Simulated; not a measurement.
# What PBE and CCSD(T) cost for Si4H11O4F

Si4H11O4F has 20 atoms, and is taken here as neutral and with spin multiplicity 1. A run at the CCSD(T)/def2-TZVPP level (477 basis functions) took 79 s, on one NVIDIA H100 GPU and 4 threads of an AMD EPYC 7R13 (Zen 3). Every run below took under five minutes.

Neighbour distances: Si–F 1.59 Å, Si–O 1.60 to 1.64 Å, Si–H 1.48 to 1.49 Å, O–H 0.96 Å. No bond of normal length joins Si4H9O3F and H2O, which come within 2.25 Å. The geometry need not be a minimum. Single points, run with an electronic-structure code.

| Method | Basis | Energy (hartree) | Correlation energy (hartree) | HOMO–LUMO gap (eV) | Wall time | Hardware | Notes |
| --- | --- | --- | --- | --- | --- | --- | --- |
| LDA | def2-TZVPP (477 functions) | −1558.41021 | – | – | 2.1 s | 1 × NVIDIA H100 + 4 threads, AMD EPYC 7R13 (Zen 3) |  |
| PBE-D4 | def2-TZVPP (477 functions) | −1564.87869 | – | – | 2.5 s | 1 × NVIDIA H100 + 4 threads, AMD EPYC 7R13 (Zen 3) |  |
| B97M-V | def2-TZVPP (477 functions) | −1565.49238 | – | – | 3.0 s | 1 × NVIDIA H100 + 4 threads, AMD EPYC 7R13 (Zen 3) |  |
| r²SCAN-D4 | def2-TZVPP (477 functions) | −1565.62550 | – | – | 2.3 s | 1 × NVIDIA H100 + 4 threads, AMD EPYC 7R13 (Zen 3) |  |
| HF | STO-3G (72 functions) | −1542.37567 | – | – | 0.40 s | 4 threads, AMD EPYC 7R13 (Zen 3) |  |
| B3LYP-D4 | def2-TZVPP (477 functions) | −1566.03946 | – | – | 4.1 s | 1 × NVIDIA H100 + 4 threads, AMD EPYC 7R13 (Zen 3) |  |
| PBE0-D4 | def2-TZVPP (477 functions) | −1565.00770 | – | 8.58 | 2.2 s | 1 × NVIDIA H100 + 4 threads, AMD EPYC 7R13 (Zen 3) |  |
| ωB97M-V | def2-TZVPP (477 functions) | −1565.70918 | – | – | 6.5 s | 1 × NVIDIA H100 + 4 threads, AMD EPYC 7R13 (Zen 3) |  |
| PBE-QIDH | def2-TZVPP (477 functions) | −1564.62136 | – | – | 6.0 s | 1 × NVIDIA H100 + 4 threads, AMD EPYC 7R13 (Zen 3) | 25 frozen orbitals |
| MP2 | def2-QZVPP (895 functions) | −1563.55203 | −1.83263 | – | 12 s | 1 × NVIDIA H100 + 4 threads, AMD EPYC 7R13 (Zen 3) | 25 frozen orbitals |
| RPA@PBE | def2-TZVPP (477 functions) | −1564.28894 | −2.75810 | – | 6.5 s | 1 × NVIDIA H100 + 4 threads, AMD EPYC 7R13 (Zen 3) | 25 frozen orbitals |
| CCSD(T) | def2-TZVPP (477 functions) | −1563.47999 | −1.81951 | – | 79 s | 1 × NVIDIA H100 + 4 threads, AMD EPYC 7R13 (Zen 3) | 25 frozen orbitals |

No ratio to PBE-D4/def2-TZVPP is drawn for the higher levels, because of different settings or a GPU on a shared host.

The CCSD(T)/def2-TZVPP run was launched with `dft run in.yaml --threads 4 --pin off --events-out ev --progress --plain --max-ram 41984MiB --backend cuda --devices 0, --max-vram 37GiB`.

Each time is the wall time of a single run on a shared host, where other jobs can slow it. Other jobs may have used the GPU too. The program was a development build of December 2026, and later builds may differ in speed. Unless noted, its times include a search for a lower state from other starts. The results hold for the settings shown, and need not be converged.
